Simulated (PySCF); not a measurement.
The cost of calculations on C2H10BGeNO

C2H10BGeNO (SMILES B[NH][GeH2][O]CC) has 16 atoms, and is taken here as neutral and with spin multiplicity 1. An NMR calculation at the PBE0/pcSseg-1 level (176 basis functions) needed 18 s in PySCF, on 1 thread of an Arm Neoverse V2.

Neighbour distances include: Ge–O 1.75 Å, Ge–N 1.82 Å, C–O 1.41 Å, B–N 1.39 Å. NMR calculations with field gradients, computed with PySCF 2.14.0 (with in-house routines). Settings: pcSseg-1 (176 functions); density fitting. Hardware for each run: 1 thread of an Arm Neoverse V2.

Method  Mean C shielding (ppm)  Mean H shielding (ppm)  HOMO–LUMO gap (eV)  Wall time
BP86    137.3                   27.79                   5.55                26 s
PBE0    143.7                   27.93                   7.99                18 s

No cost ratio is given, since the runs differ in settings.

Times are wall-clock times, each measured once on a host shared with other jobs, which makes it rough. Results belong to these settings; their convergence is not shown here.
